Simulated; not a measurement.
# Timings for B4O5: PBE, HSE06 and more

B4O5 has 9 atoms, and is taken here with a charge of −1 and with spin multiplicity 2. A run at the HSE06-D4/def2-TZVPD level (348 basis functions) finished in 64 s, on 4 threads of an Arm Neoverse V1, building on an earlier run.

Neighbour distances: B–O 1.22 to 1.40 Å, B–B 1.58 Å. Single points, run with an electronic-structure code. Settings: def2-TZVPD (348 functions); unrestricted; no search from other starts. Hardware for each run: 4 threads of an Arm Neoverse V1.
- PBE-D4 (started from an earlier run): 34 s; energy −475.49691 hartree
- HSE06-D4 (started from an earlier run): 64 s; energy −475.46803 hartree
- PBE0-D4: 75 s; energy −475.49046 hartree

No ratio to PBE-D4 is drawn for HSE06-D4 or PBE0-D4, because of different settings or a start from an earlier run. The highest filled level lies above zero in at least one run, where the extra charge is then held only by the finite basis.

The HSE06-D4 run was launched with `dft run in.yaml --threads 4 --pin off --events-out ev --progress --plain --max-ram 4787MiB`.

Times are wall-clock times, each measured once on a host shared with other jobs, which makes it rough. The times of the program are those of a development build of December 2026. Results belong to these settings; their convergence is not shown here.
